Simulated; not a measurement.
# The cost of calculations on SiNH4OClF

SiNH4OClF (SMILES [NH3+][Si]([O-])(F)[ClH+]) has 9 atoms, and is taken here with a charge of +1 and with spin multiplicity 1. A run at the r²SCAN-D4/def2-SVP level (98 basis functions) needed 1.4 s, on 1 thread of an Intel Xeon 6975P-C (Granite Rapids). Every run below took under ten seconds.

Neighbour distances include: Si–Cl 2.29 Å, Si–F 1.58 Å, Si–O 1.49 Å, Si–N 1.89 Å. Single points, run with an electronic-structure code. Each run used 1 thread of an Intel Xeon 6975P-C (Granite Rapids).

| Method | Basis | Energy (hartree) | HOMO–LUMO gap (eV) | Wall time | Notes |
| --- | --- | --- | --- | --- | --- |
| r²SCAN-D4 | def2-SVP (98 functions) | −981.15739 | 5.84 | 1.4 s | no search from other starts |
| HF | STO-3G (37 functions) | −967.89169 | – | 0.20 s |  |

No ratio is drawn from the two times, since the runs differ in settings.

The r²SCAN-D4/def2-SVP run was launched with `dft run input.yaml --threads 1 --pin off --max-ram 2610MiB --events-out events.jsonl --progress --plain --runs-dir runs`.

Times are wall-clock times, each measured once on a shared host, where other jobs can slow it. The program was a development build of December 2026, and later builds may differ in speed. Unless noted, its times include a search for a lower state from other starts. The results hold for the settings shown, and need not be converged.
